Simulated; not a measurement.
How long does r²SCAN take for C4H4Mg?

C4H4Mg has 9 atoms, and is taken here as neutral and with spin multiplicity 1. A run at the r²SCAN-D4/def2-SVP level (94 basis functions) finished in 7.0 s, on 1 thread of an Intel Xeon at 2.5 GHz (Skylake/Cascade Lake).

Neighbour distances: Mg–C 2.07 Å, C–C 1.33 to 1.46 Å, C–H 1.08 to 1.09 Å. Single points, run with an electronic-structure code. Each one ran with 1 thread of an Intel Xeon at 2.5 GHz (Skylake/Cascade Lake).

Method     Basis                    Energy (hartree)  Wall time  Notes
r²SCAN-D4  def2-SVP (94 functions)  −354.43716        7.0 s      no search from other starts
HF         STO-3G (33 functions)    −348.80166        1.2 s

No cost ratio is given, since the runs differ in settings.

The r²SCAN-D4/def2-SVP run was launched with:
    dft run input.yaml --threads 1 --pin off --max-ram 2610MiB --events-out events.jsonl --progress --plain --runs-dir runs

Each time is the wall time of a single run on a shared host, where other jobs can slow it. The program was a development build of December 2026, and later builds may differ in speed. Unless noted, its times include a search for a lower state from other starts. The results hold for the settings shown, and need not be converged.
